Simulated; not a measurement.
Timings for Si2NH4ICl: HF and r²SCAN

Si2NH4ICl (SMILES Cl[Si]I.N[SiH2]) has 9 atoms, and is taken here as neutral and with spin multiplicity 2. A run at the r²SCAN-D4/def2-SVP level (114 basis functions) finished in 19 s, on 2 threads of an Intel Xeon at 2.5 GHz (Skylake/Cascade Lake).

Neighbour distances include: Si–I 2.52 Å, Si–Cl 2.10 Å, Si–N 1.77 Å, Si–H 1.45 Å. No bond of normal length joins SiICl and SiNH4, which come within 2.29 Å. Single points, run with an electronic-structure code. Settings: unrestricted. Hardware for each run: 2 threads of an Intel Xeon at 2.5 GHz (Skylake/Cascade Lake).

Method     Basis                     Energy (hartree)  Wall time  Notes
r²SCAN-D4  def2-SVP (114 functions)  −1393.72376       19 s       no search from other starts; core potential
HF         STO-3G (63 functions)     −7932.60929       7.0 s

No ratio is drawn from the two times, since the runs differ in settings.

The r²SCAN-D4/def2-SVP run was launched with:
    dft run input.yaml --threads 2 --pin off --max-ram 4350MiB --events-out events.jsonl --progress --plain --runs-dir runs

Times are wall-clock times, each measured once on a host shared with other jobs, which makes it rough. The program was a development build of December 2026, and later builds may differ in speed. Unless noted, its times include a search for a lower state from other starts. Results belong to these settings; their convergence is not shown here.
